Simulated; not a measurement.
# How long does r²SCAN take for GaAlSiH3Cl?

GaAlSiH3Cl has 7 atoms, and is taken here as neutral and with spin multiplicity 1. A run at the r²SCAN-D4/def2-SVP level (101 basis functions) finished in 9.3 s, on 1 thread of an Intel Xeon at 2.5 GHz (Skylake/Cascade Lake). Every run below took under ten seconds.

Neighbour distances include: Ga–Cl 2.58 Å, Ga–Si 2.74 Å, Ga–Al 2.90 Å, Si–Cl 2.66 Å. Single points, computed with an electronic-structure code. Each one ran with 1 thread of an Intel Xeon at 2.5 GHz (Skylake/Cascade Lake).

| Method | Basis | Energy (hartree) | Wall time | Notes |
| --- | --- | --- | --- | --- |
| r²SCAN-D4 | def2-SVP (101 functions) | −2918.03978 | 9.3 s | no search from other starts |
| HF | STO-3G (48 functions) | −2881.68032 | 4.8 s |  |

No ratio is drawn from the two times, since the runs differ in settings.

The r²SCAN-D4/def2-SVP run was launched with `dft run input.yaml --threads 1 --pin off --max-ram 2610MiB --events-out events.jsonl --progress --plain --runs-dir runs`.

Each time is the wall time of a single run on a host shared with other jobs, which makes it rough. The times of the program are those of a development build of December 2026. Unless noted, its times include a search for a lower state from other starts. Results belong to these settings; their convergence is not shown here.
